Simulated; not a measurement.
# MoInS2 at 2 levels of theory: results, times and hardware

The system is a crystal of composition MoInS2. A run at the r²SCAN level (8 atoms, 12×12×2 k mesh) needed 2.1 min, on 1 thread of an Intel Xeon Platinum 8375C (Ice Lake). Every run below took under five minutes.

Cell: 8 atoms, space group P6_3/mmc, edges of 3.204, 3.204 and 18.457 Å, angles of 90°, 90° and 120°, 20.51 Å³ per atom. Single point with forces, stress, populations and fields on a grid, computed with an electronic-structure code. Settings: plane waves to 420 eV with PAW; a 12×12×2 k mesh; spin-polarised. PBEsol took 43 s on 1 thread of an Intel Xeon Platinum 8375C (Ice Lake). Result: no gap, pressure −4.0 GPa, largest force 0.299 eV/Å.

Another cell: 8 atoms, space group P6_3/mmc, edges of 3.331, 3.331 and 18.914 Å, angles of 90°, 90° and 120°, 22.72 Å³ per atom. Single point with forces, stress and populations, run with an electronic-structure code. Settings: plane waves to 500 eV with PAW; a 12×12×2 k mesh; spin-polarised. r²SCAN took 2.1 min on 1 thread of an Intel Xeon Platinum 8375C (Ice Lake). Result: no gap, pressure −2.4 GPa, largest force 0.553 eV/Å.

The forces show that the atoms are well away from equilibrium.

The r²SCAN run was launched with `dft run input.yaml --threads 1 --pin off --max-ram 2560MiB --backend cpu --events-out ev --progress --plain --runs-dir out`.

Each time is the wall time of a single run on a shared host, where other jobs can slow it. The program was a development build of December 2026, and later builds may differ in speed. With spin, its times can include a search for a lower state. Some runs may not have reached the lowest state. The results hold for the settings shown, and need not be converged.
